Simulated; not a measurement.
The cost of calculations on Si52N

The system is a supercell of composition Si52N with a charge of −2 per cell. A run at the HSE06 level (53 atoms, 1×1×1 shifted k mesh) finished in 46 s, on one NVIDIA H100 GPU and 4 threads of an AMD EPYC 7R13 (Zen 3), building on an earlier run. Every run below took under a minute.

Cell: 53 atoms, edges of 11.604 Å, angles of 60°, 20.84 Å³ per atom. Single points with forces, computed with an electronic-structure code. Settings: spin-polarised; total moment held. Each one ran with one NVIDIA H100 GPU and 4 threads of an AMD EPYC 7R13 (Zen 3).

Method  Basis        k mesh         Gap (eV)  Largest force (eV/Å)  Net moment (μB)  Wall time  Notes
r²SCAN  PAW, 500 eV  2×2×2 shifted  none      0.185                 1.00             25 s
HSE06   PAW, 420 eV  1×1×1 shifted  0.42      0.381                 1.00             46 s       started from an earlier run; also populations, field gradients and analysis of states

No cost ratio is given, since the runs differ in settings. At one k point in this cell, the results of HSE06 may be off.

Times are wall-clock times, each measured once on a shared host, where other jobs can slow it. Other jobs may have used the GPU too. The program was a development build of December 2026, and later builds may differ in speed. With spin, its times can include a search for a lower state. Gaps lie between the cell's highest filled and lowest empty level on the k mesh. The results hold for the settings shown, and need not be converged.
